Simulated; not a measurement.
# C3H9BeN at 3 levels of theory: results, times and hardware

C3H9BeN has 14 atoms, and is taken here with a charge of +1 and with spin multiplicity 2. A run at the PBE0-D4/def2-TZVP level (197 basis functions) took 13 s, on 2 threads of an Arm Neoverse N1, building on an earlier run. Every run below took under a minute.

Neighbour distances: C–N 1.45 Å, Be–N 1.52 Å, Be–C 1.68 Å, C–H 1.11 to 1.12 Å. Single points, run with an electronic-structure code. Settings: def2-TZVP (197 functions); unrestricted; no search from other starts; started from an earlier run. Hardware for each run: 2 threads of an Arm Neoverse N1.

| Method | Energy (hartree) | Wall time |
| --- | --- | --- |
| PBE-D4 | −188.75453 | 11 s |
| r²SCAN-D4 | −188.90528 | 17 s |
| PBE0-D4 | −188.78463 | 13 s |

No ratio to PBE-D4 is drawn for r²SCAN-D4 or PBE0-D4, because of a start from an earlier run.

The PBE0-D4 run was launched with `dft run in.yaml --threads 2 --pin off --events-out ev --progress --plain --max-ram 4352MiB`.

Times are wall-clock times, each measured once on a shared host, where other jobs can slow it. The program was a development build of December 2026, and later builds may differ in speed. The results hold for the settings shown, and need not be converged.
